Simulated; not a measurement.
# How long does r²SCAN take for C3H7O2?

C3H7O2 (SMILES CO[CH+]OC) has 12 atoms, and is taken here with a charge of +1 and with spin multiplicity 1. A run at the r²SCAN-D4/def2-SVP level (105 basis functions) needed 2.5 s, on 2 threads of an Intel Xeon at 2.5 GHz (Skylake/Cascade Lake).

Neighbour distances: C–O 1.26 to 1.43 Å, C–H 1.09 to 1.10 Å. Single points, computed with an electronic-structure code. Each run used 2 threads of an Intel Xeon at 2.5 GHz (Skylake/Cascade Lake).

| Method | Basis | Energy (hartree) | Wall time | Notes |
| --- | --- | --- | --- | --- |
| r²SCAN-D4 | def2-SVP (105 functions) | −268.33060 | 2.5 s | no search from other starts |
| HF | STO-3G (32 functions) | −263.77230 | 0.35 s |  |

No ratio is drawn from the two times, since the runs differ in settings.

The r²SCAN-D4/def2-SVP run was launched with `dft run input.yaml --threads 2 --pin off --max-ram 4350MiB --events-out events.jsonl --progress --plain --runs-dir runs`.

Times are wall-clock times, each measured once on a shared host, where other jobs can slow it. The times of the program are those of a development build of December 2026. Unless noted, its times include a search for a lower state from other starts. Results belong to these settings; their convergence is not shown here.
